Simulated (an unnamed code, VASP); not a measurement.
RbZn: results and run times by method

The system is a crystal of composition RbZn. A relaxation of cell and atoms at the r²SCAN level (2 atoms, 9×9×9 k mesh) finished in 25 s in the unnamed code, on 1 thread of an Arm Neoverse V2.

Starting cell: 2 atoms, space group Pm-3m, edges of 4.625 Å, angles of 90°, 49.47 Å³ per atom. Relaxation of cell and atoms, run with the unnamed code. Settings: plane waves to 500 eV with PAW; a 9×9×9 k mesh; no spin polarisation. r²SCAN took 25 s on 1 thread of an Arm Neoverse V2. Result: relaxed volume 41.30 Å³/atom, no gap.

Another cell: 2 atoms, space group Pm-3m, edges of 4.028 Å, angles of 90°, 32.68 Å³ per atom. Single point, computed with VASP 6.6.1. Settings: plane waves to 500 eV with PAW (Rb_sv, Zn); a 4×4×4 k mesh; no spin polarisation; PBE. Result: no gap, pressure 3.3 GPa.

The r²SCAN run was launched with:
    dft run input.yaml --threads 1 --pin off --max-ram 2048MiB --backend cpu --events-out ev --progress --plain --runs-dir out

Each time is the wall time of a single run on a shared host, where other jobs can slow it. The times of the unnamed code are those of a development build of December 2026. The results hold for the settings shown, and need not be converged.
